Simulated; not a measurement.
# Timings for La15O23F: PBE, HSE06 and more

The system is a supercell of composition La15O23F with a charge of −2 per cell. A run at the HSE06 level (39 atoms, 1×1×1 shifted k mesh) needed 1.8 min, on 8 threads of an Intel Xeon Platinum 8375C (Ice Lake), building on an earlier run. Every run below took under five minutes.

Cell: 39 atoms, edges of 7.881, 7.881 and 12.376 Å, angles of 90°, 90° and 120°, 17.07 Å³ per atom. Single points with forces, computed with an electronic-structure code. Settings: a 1×1×1 shifted k mesh; no spin polarisation. Each one ran with 8 threads of an Intel Xeon Platinum 8375C (Ice Lake).
- PBE (plane waves to 550 eV with PAW (an earlier set)): 12 s; gap 3.83 eV, largest force 0.027 eV/Å
- r²SCAN (plane waves to 500 eV with PAW (an earlier set)): 17 s; gap 4.22 eV, largest force 0.066 eV/Å
- HSE06 (plane waves to 420 eV with PAW (an earlier set); started from an earlier run; also populations and analysis of states): 1.8 min; gap 5.33 eV, largest force 0.198 eV/Å

No ratio to PBE is drawn for r²SCAN or HSE06, since the runs differ in settings.

The HSE06 run was launched with `dft run input.yaml --threads 8 --pin off --max-ram 19783MiB --backend cpu --events-out ev --progress --plain --runs-dir out`.

Each time is the wall time of a single run on a host shared with other jobs, which makes it rough. The times of the program are those of a development build of December 2026. Gaps lie between the cell's highest filled and lowest empty level on the k mesh. The 1×1×1 mesh is coarse, and a denser one would cost more. The results hold for the settings shown, and need not be converged.
